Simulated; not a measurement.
Timings for Hf2Te: PBE and r²SCAN

The system is a crystal of composition Hf2Te. A run at the r²SCAN level (12 atoms, 8×8×4 k mesh) finished in 4.7 min, on 2 threads of an Intel Xeon Platinum 8259CL (Cascade Lake).

Cell: 12 atoms, space group C2/m, edges of 3.744, 7.846 and 10.087 Å, angles of 90.3°, 90° and 103.8°, 23.98 Å³ per atom. Single points with forces, stress, Bader charges and fields on a grid, run with an electronic-structure code. Settings: plane waves to 500 eV with PAW; an 8×8×4 k mesh; no spin polarisation. Each one ran with 2 threads of an Intel Xeon Platinum 8259CL (Cascade Lake).

Method  Gap (eV)  Pressure (GPa)  Largest force (eV/Å)  Wall time
PBE     none      1.4             0.227                 3.9 min
r²SCAN  none      0.4             0.054                 4.7 min

No cost ratio is given, since the runs differ in settings.

The r²SCAN run was launched with:
    dft run input.yaml --threads 2 --pin off --max-ram 4096MiB --backend cpu --events-out ev --progress --plain --runs-dir out

Times are wall-clock times, each measured once on a host shared with other jobs, which makes it rough. The times of the program are those of a development build of December 2026. Results belong to these settings; their convergence is not shown here.
